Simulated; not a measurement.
How long does CCSD(T) take for C2H2Li?

C2H2Li has 5 atoms, and is taken here as neutral and with spin multiplicity 2. A run at the CCSD(T)/def2-TZVPP level (109 basis functions) needed 4.0 s, on 2 threads of an AMD EPYC 9R45 (Zen 5). Every run below took under ten seconds.

Neighbour distances: C–C 1.31 Å, Li–C 1.87 Å, C–H 1.10 Å. Single points, run with an electronic-structure code. Settings: def2-TZVPP (109 functions); unrestricted. Hardware for each run: 2 threads of an AMD EPYC 9R45 (Zen 5).

Method     Energy (hartree)  Correlation energy (hartree)  Wall time  Notes
PBE-D4     −84.73041         –                             0.65 s
r²SCAN-D4  −84.80733         –                             0.90 s
B3LYP-D4   −84.87654         –                             0.65 s
PBE0-D4    −84.74137         –                             0.60 s
ωB97M-V    −84.81390         –                             1.8 s
CCSD(T)    −84.66560         −0.37349                      4.0 s      2 frozen orbitals

No ratio to PBE-D4 is drawn for the higher levels, because of different settings or searches for a lower state.

The CCSD(T) run was launched with:
    dft run in.yaml --threads 2 --pin off --events-out ev --progress --plain --max-ram 4352MiB

Times are wall-clock times, each measured once on a host shared with other jobs, which makes it rough. The program was a development build of December 2026, and later builds may differ in speed. Unless noted, its times include a search for a lower state from other starts. Results belong to these settings; their convergence is not shown here.
